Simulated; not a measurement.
# The cost of calculations on LiZn

The system is a crystal of composition LiZn. A relaxation of cell and atoms at the r²SCAN level (4 atoms, 6×6×2 k mesh) finished in 98 s, on 1 thread of an Arm Neoverse V2. Every run below took under five minutes.

Starting cell: 4 atoms, space group P6_3/mmc, edges of 3.116, 3.116 and 8.289 Å, angles of 90°, 90° and 120°, 17.43 Å³ per atom. Relaxations of cell and atoms, run with an electronic-structure code. Settings: a 6×6×2 k mesh; no spin polarisation.
- PBE (plane waves to 420 eV with PAW): 31 s on 1 thread of an Arm Neoverse V1; relaxed volume 22.80 Å³/atom, no gap
- r²SCAN (plane waves to 500 eV with PAW): 98 s on 1 thread of an Arm Neoverse V2; relaxed volume 22.03 Å³/atom, no gap

No cost ratio is given, since the runs differ in hardware and settings.

The r²SCAN run was launched with `dft run input.yaml --threads 1 --pin off --max-ram 3072MiB --backend cpu --events-out ev --progress --plain --runs-dir out`.

Each time is the wall time of a single run on a shared host, where other jobs can slow it. The times of the program are those of a development build of December 2026. The results hold for the settings shown, and need not be converged.
